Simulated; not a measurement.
# How long does r²SCAN take for NbSb?

The system is a crystal of composition NbSb. A run at the r²SCAN level (4 atoms, 10×10×6 k mesh) finished in 14 s, on 2 threads of an Arm Neoverse V1. Every run below took under a minute.

Cell: 4 atoms, space group P6_3/mmc, edges of 3.565, 3.565 and 7.722 Å, angles of 90°, 90° and 120°, 21.25 Å³ per atom. Single points with forces, stress and populations, computed with an electronic-structure code. Settings: a 10×10×6 k mesh; no spin polarisation. Each run used 2 threads of an Arm Neoverse V1.

| Method | Basis | Gap (eV) | Pressure (GPa) | Wall time | Notes |
| --- | --- | --- | --- | --- | --- |
| LDA | PAW, 420 eV | none | −7.3 | 5.2 s |  |
| PBEsol | PAW, 420 eV | none | −4.7 | 5.3 s |  |
| r²SCAN | PAW, 500 eV | none | −1.2 | 14 s | also fields on a grid |

No ratio to LDA is drawn for r²SCAN, since the runs differ in settings.

The r²SCAN run was launched with `dft run input.yaml --threads 2 --pin off --max-ram 2662MiB --backend cpu --events-out ev --progress --plain --runs-dir out`.

Times are wall-clock times, each measured once on a shared host, where other jobs can slow it. The program was a development build of December 2026, and later builds may differ in speed. The results hold for the settings shown, and need not be converged.
